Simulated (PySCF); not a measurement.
# C5H5F3O2: results and run times by method

C5H5F3O2 (SMILES C=CC(=O)OCC(F)(F)F) has 15 atoms, and is taken here as neutral and with spin multiplicity 1. An NMR calculation at the PBE0/pcSseg-1 level (195 basis functions) finished in 30 s in PySCF, on 1 thread of an Arm Neoverse V1. Every run below took under five minutes.

Neighbour distances: C–F 1.33 Å, C–O 1.20 to 1.40 Å, C–C 1.33 to 1.51 Å, C–H 1.09 to 1.10 Å. TDDFT calculation with polarisability, computed with PySCF 2.14.0 (with in-house routines). Settings: def2-SVPD (255 functions); density fitting; continuum solvent, benzene. CAM-B3LYP (6 singlets) took 63 s on 1 thread of an Arm Neoverse V1. Result: lowest singlet excitation 5.31 eV, HOMO–LUMO gap 9.26 eV.

The geometry is the same as above. NMR calculation with field gradients, run with PySCF 2.14.0 (with in-house routines). Settings: pcSseg-1 (195 functions); density fitting; continuum solvent, benzene. PBE0 took 30 s on 1 thread of an Arm Neoverse V1. Result: mean C shielding 56.7 ppm, mean H shielding 25.38 ppm, HOMO–LUMO gap 6.84 eV.

Each time is the wall time of a single run on a host shared with other jobs, which makes it rough. The results hold for the settings shown, and need not be converged.
